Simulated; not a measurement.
CuAsH4O: results and run times by method

CuAsH4O has 7 atoms, and is taken here as neutral and with spin multiplicity 3, which need not be its ground state. A run at the PBE0-D4/def2-TZVP level (148 basis functions) needed 11 s, on 4 threads of an Arm Neoverse V2. Every run below took under a minute.

Neighbour distances: Cu–As 2.24 Å, Cu–O 1.79 Å, As–H 1.52 Å, O–H 0.97 Å. Single points, computed with an electronic-structure code. Settings: def2-TZVP (148 functions); unrestricted; no search from other starts. Each one ran with 4 threads of an Arm Neoverse V2.

Method     Energy (hartree)  Wall time  Notes
PBE-D4     −3953.27471       7.0 s      started from an earlier run
r²SCAN-D4  −3953.87099       16 s       started from an earlier run
PBE0-D4    −3953.32158       11 s

No ratio to PBE-D4 is drawn for r²SCAN-D4 or PBE0-D4, because of different settings or a start from an earlier run.

The PBE0-D4 run was launched with:
    dft run in.yaml --threads 4 --pin off --events-out ev --progress --plain --max-ram 3916MiB

Each time is the wall time of a single run on a host shared with other jobs, which makes it rough. The times of the program are those of a development build of December 2026. Results belong to these settings; their convergence is not shown here.
